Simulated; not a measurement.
# C2H6AlN: results and run times by method

C2H6AlN has 10 atoms, and is taken here with a charge of +1 and with spin multiplicity 2. A run at the PBE0-D4/def2-TZVP level (166 basis functions) took 4.0 s, on 4 threads of an Arm Neoverse V1, building on an earlier run. Every run below took under ten seconds.

Neighbour distances: Al–C 2.08 Å, C–N 1.17 to 1.41 Å, Al–H 1.61 Å, C–H 1.10 Å. Single points, run with an electronic-structure code. Settings: def2-TZVP (166 functions); unrestricted; no search from other starts; started from an earlier run. Each run used 4 threads of an Arm Neoverse V1.

| Method | Energy (hartree) | Wall time |
| --- | --- | --- |
| PBE-D4 | −376.35181 | 2.3 s |
| r²SCAN-D4 | −376.54970 | 5.5 s |
| PBE0-D4 | −376.37520 | 4.0 s |

No ratio to PBE-D4 is drawn for r²SCAN-D4 or PBE0-D4, because of a start from an earlier run.

The PBE0-D4 run was launched with `dft run in.yaml --threads 4 --pin off --events-out ev --progress --plain --max-ram 3916MiB`.

Times are wall-clock times, each measured once on a shared host, where other jobs can slow it. The program was a development build of December 2026, and later builds may differ in speed. Results belong to these settings; their convergence is not shown here.
